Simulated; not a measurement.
What PBE and PBE0 cost for SnN2H4

SnN2H4 has 7 atoms, and is taken here with a charge of −1 and with spin multiplicity 2. A run at the PBE0-D4/def2-TZVPD level (166 basis functions) took 2.9 s, on 4 threads of an Arm Neoverse V2, building on an earlier run.

Neighbour distances: Sn–N 2.02 Å, N–H 1.01 Å. Single points, run with an electronic-structure code. Settings: def2-TZVPD (166 functions); unrestricted; no search from other starts; core potential; started from an earlier run. Each one ran with 4 threads of an Arm Neoverse V2.

Method     Energy (hartree)  Wall time
PBE-D4     −326.15004        2.3 s
r²SCAN-D4  −326.30094        4.8 s
PBE0-D4    −326.16078        2.9 s

No ratio to PBE-D4 is drawn for r²SCAN-D4 or PBE0-D4, because of a start from an earlier run. The highest filled level lies above zero in at least one run, where the extra charge is then held only by the finite basis.

The PBE0-D4 run was launched with:
    dft run in.yaml --threads 4 --pin off --events-out ev --progress --plain --max-ram 3916MiB

Each time is the wall time of a single run on a shared host, where other jobs can slow it. The program was a development build of December 2026, and later builds may differ in speed. Results belong to these settings; their convergence is not shown here.
